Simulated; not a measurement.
The cost of calculations on La2Bi2Se4OF

The system is a crystal of composition La2Bi2Se4OF. A relaxation of cell and atoms at the r²SCAN level (10 atoms, 6×6×2 k mesh) took 1.9 min, on 4 threads of an Intel Xeon Platinum 8488C (Sapphire Rapids). Every run below took under five minutes.

Starting cell: 10 atoms, space group P-4m2, edges of 4.135, 4.135 and 14.776 Å, angles of 90°, 25.26 Å³ per atom. Relaxations of cell and atoms, run with an electronic-structure code. Settings: a 6×6×2 k mesh; no spin polarisation. Each run used 4 threads of an Intel Xeon Platinum 8488C (Sapphire Rapids).

Method  Basis        Relaxed volume (Å³/atom)  Gap (eV)  Wall time
PBE     PAW, 420 eV  24.79                     none      72 s
PBEsol  PAW, 420 eV  23.61                     none      57 s
r²SCAN  PAW, 500 eV  24.32                     none      1.9 min

No ratio to PBE is drawn for r²SCAN, since the runs differ in settings.

The r²SCAN run was launched with:
    dft run input.yaml --threads 4 --pin off --max-ram 10240MiB --backend cpu --events-out ev --progress --plain --runs-dir out

Times are wall-clock times, each measured once on a host shared with other jobs, which makes it rough. The times of the program are those of a development build of December 2026. The results hold for the settings shown, and need not be converged.
